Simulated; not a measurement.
# Hf8Si8 at 2 levels of theory: results, times and hardware

The system is a slab of composition Hf8Si8. A relaxation of the atoms at the r²SCAN level (16 atoms, 9×7×1 k mesh) needed 26 min, on 2 threads of an AMD EPYC 7R43 (Zen 3).

Starting cell: 16 atoms, edges of 3.775, 5.225 and 27.815 Å, angles of 90°. Relaxation of the atoms, computed with an electronic-structure code. Further output: fields on a grid. Settings: plane waves to 500 eV with PAW; a 9×7×1 k mesh; no spin polarisation. r²SCAN took 26 min on 2 threads of an AMD EPYC 7R43 (Zen 3). Result: no gap.

Another structure of this composition, at the start: 16 atoms, edges of 3.754, 5.201 and 29.234 Å, angles of 90°. Relaxation of the atoms, run with an electronic-structure code. Further output: fields on a grid. Settings: plane waves to 420 eV with PAW; a 9×7×1 k mesh; no spin polarisation. PBE-D3(BJ) took 8.1 min on 4 threads of an Arm Neoverse V1. Result: no gap.

The r²SCAN run was launched with `dft run input.yaml --threads 2 --pin off --max-ram 5120MiB --backend cpu --events-out ev --progress --plain --runs-dir out`.

Times are wall-clock times, each measured once on a shared host, where other jobs can slow it. The times of the program are those of a development build of December 2026. The results hold for the settings shown, and need not be converged.
